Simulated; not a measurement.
# C4Cl6O4RuSn2: results and run times by method

C4Cl6O4RuSn2 has 17 atoms, and is taken here as neutral and with spin multiplicity 1. A run at the RPA@PBE/def2-SVP level (303 basis functions) finished in 5.0 s, on one NVIDIA H100 GPU and 2 threads of an AMD EPYC 7R13 (Zen 3), building on an earlier run. Every run below took under a minute.

Neighbour distances: Ru–Sn 2.67 Å, Sn–Cl 2.38 Å, Ru–C 1.95 to 1.96 Å, C–O 1.15 Å. Single points, computed with an electronic-structure code. Settings: no search from other starts.

| Method | Basis | Energy (hartree) | Correlation energy (hartree) | HOMO–LUMO gap (eV) | Wall time | Hardware | Notes |
| --- | --- | --- | --- | --- | --- | --- | --- |
| PBE-D4 | def2-SVP (303 functions) | −3735.76599 | – | 2.87 | 2.4 s | 1 × NVIDIA H100 + 2 threads, AMD EPYC 7R13 (Zen 3) | core potential; started from an earlier run |
| r²SCAN-D4 | def2-TZVP (610 functions) | −3738.64633 | – | 3.24 | 4.5 s | 1 × NVIDIA H100 + 2 threads, AMD EPYC 7R13 (Zen 3) | density fitting; core potential; started from an earlier run |
| HF | STO-3G (175 functions) | −19497.37630 | – | 12.03 | 17 s | 2 threads, AMD EPYC 7R13 (Zen 3) |  |
| PBE0-D4 | def2-SVP (303 functions) | −3735.91887 | – | 4.62 | 3.5 s | 1 × NVIDIA H100 + 2 threads, AMD EPYC 7R13 (Zen 3) | core potential; started from an earlier run |
| MP2 | def2-SVP (303 functions) | −3730.64720 | −2.73180 | – | 2.7 s | 1 × NVIDIA H100 + 2 threads, AMD EPYC 7R13 (Zen 3) | 46 frozen orbitals; core potential; started from an earlier run |
| RPA@PBE | def2-SVP (303 functions) | −3731.69490 | −3.99658 | – | 5.0 s | 1 × NVIDIA H100 + 2 threads, AMD EPYC 7R13 (Zen 3) | 46 frozen orbitals; core potential; started from an earlier run |

No ratio to PBE-D4/def2-SVP is drawn for the higher levels, because of different settings or a start from an earlier run.

The RPA@PBE/def2-SVP run was launched with `dft run in.yaml --threads 2 --pin off --events-out ev --progress --plain --max-ram 22528MiB --backend cuda --devices 0, --max-vram 18GiB`.

Each time is the wall time of a single run on a host shared with other jobs, which makes it rough. Other jobs may have used the GPU too. The times of the program are those of a development build of December 2026. Results belong to these settings; their convergence is not shown here.
